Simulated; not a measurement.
# Timings for C3H7Mg: HF and r²SCAN

C3H7Mg has 11 atoms, and is taken here with a charge of +1 and with spin multiplicity 1. A run at the r²SCAN-D4/def2-SVP level (95 basis functions) finished in 1.4 s, on 2 threads of an Arm Neoverse V2. Every run below took under ten seconds.

Neighbour distances: Mg–C 2.40 Å, C–C 1.49 to 1.54 Å, Mg–H 1.54 Å, C–H 1.08 to 1.10 Å. Single points, run with an electronic-structure code. Each one ran with 2 threads of an Arm Neoverse V2.
- r²SCAN-D4 (def2-SVP, 95 functions; no search from other starts): 1.4 s; energy −318.05148 hartree
- HF (STO-3G, 31 functions): 0.10 s; energy −313.22679 hartree

No ratio is drawn from the two times, since the runs differ in settings.

The r²SCAN-D4/def2-SVP run was launched with `dft run input.yaml --threads 2 --pin off --max-ram 4350MiB --events-out events.jsonl --progress --plain --runs-dir runs`.

Times are wall-clock times, each measured once on a host shared with other jobs, which makes it rough. The times of the program are those of a development build of December 2026. Unless noted, its times include a search for a lower state from other starts. Results belong to these settings; their convergence is not shown here.
